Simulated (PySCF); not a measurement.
# What KT3 and PBE0 cost for C12H19OPS

C12H19OPS (SMILES CC(S)C(C)CP(C)(=O)c1ccccc1) has 34 atoms, and is taken here as neutral and with spin multiplicity 1. An NMR calculation at the PBE0/pcSseg-2 level (820 basis functions) needed 3.2 min in PySCF, on 2 threads of an Arm Neoverse N1. Every run below took under five minutes.

Neighbour distances include: P–O 1.51 Å, C–S 1.83 Å, C–P 1.82 to 1.84 Å, C–C 1.39 to 1.54 Å. NMR calculations, computed with PySCF 2.14.0 (with in-house routines). Settings: pcSseg-2 (820 functions); density fitting. Hardware for each run: 2 threads of an Arm Neoverse N1.
- KT3: 97 s; mean C shielding 100.9 ppm, mean H shielding 28.15 ppm, HOMO–LUMO gap 3.99 eV
- PBE0: 3.2 min; mean C shielding 97.8 ppm, mean H shielding 27.98 ppm, HOMO–LUMO gap 5.95 eV

No ratio is drawn from the two times, since the runs differ in settings.

Times are wall-clock times, each measured once on a shared host, where other jobs can slow it. Results belong to these settings; their convergence is not shown here.
